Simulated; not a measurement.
Sr3Ca13F32: results and run times by method

The system is a periodic cell of composition Sr3Ca13F32. A run at the HSE06 level (96 atoms, 1×1×1 shifted k mesh) finished in 30 s, on one NVIDIA GB200 GPU and 8 threads of an Arm Neoverse V2. Every run below took under a minute.

Cell: 96 atoms, space group P2, edges of 10.972 Å, angles of 90°, 13.76 Å³ per atom. Single point with forces, populations and analysis of states, computed with an electronic-structure code. Settings: plane waves to 420 eV with PAW; a 1×1×1 shifted k mesh; no spin polarisation; symmetry off. HSE06 took 30 s on one NVIDIA GB200 GPU and 8 threads of an Arm Neoverse V2. Result: gap 9.87 eV, largest force 0.010 eV/Å.

Starting cell: 96 atoms, space group P1, edges of 10.971 Å, angles of 90°, 13.76 Å³ per atom. Relaxation of the atoms and part of the cell, run with an electronic-structure code. Further output: populations. Settings: plane waves to 420 eV with PAW; a 1×1×1 shifted k mesh; no spin polarisation; symmetry off. PBEsol took 5.3 s on one NVIDIA GB200 GPU and 8 threads of an Arm Neoverse V2. Result: relaxed volume 13.76 Å³/atom, gap 7.62 eV.

The HSE06 run was launched with:
    dft run in.yaml --threads 8 --pin off --max-ram 118750MiB --runs-dir r --events-out ev --progress --plain --backend cuda --devices 0, --max-vram 170GiB

Each time is the wall time of a single run on a host shared with other jobs, which makes it rough. Other jobs may have used the GPU too. The times of the program are those of a development build of December 2026. Gaps are read on the k mesh, which can miss the band edges. Results belong to these settings; their convergence is not shown here.
